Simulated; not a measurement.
What PBE and r²SCAN cost for RhB

The system is a crystal of composition RhB. A relaxation of cell and atoms at the r²SCAN level (2 atoms, 6×6×6 k mesh) finished in 18 s, on 1 thread of an Arm Neoverse V2.

Starting cell: 2 atoms, space group P4/mmm, edges of 2.509, 2.509 and 3.289 Å, angles of 90°, 10.36 Å³ per atom. Relaxations of cell and atoms, run with an electronic-structure code. Settings: no spin polarisation.

Method  Basis        k mesh    Relaxed volume (Å³/atom)  Gap (eV)  Wall time  Hardware
PBE     PAW, 420 eV  22×22×16  9.90                      none      2.5 min    1 thread, Arm Neoverse V1
r²SCAN  PAW, 500 eV  6×6×6     9.75                      none      18 s       1 thread, Arm Neoverse V2

No ratio is drawn from the two times, since the runs differ in hardware and settings.

The r²SCAN run was launched with:
    dft run input.yaml --threads 1 --pin off --max-ram 3072MiB --backend cpu --events-out ev --progress --plain --runs-dir out

Each time is the wall time of a single run on a host shared with other jobs, which makes it rough. The times of the program are those of a development build of December 2026. Results belong to these settings; their convergence is not shown here.
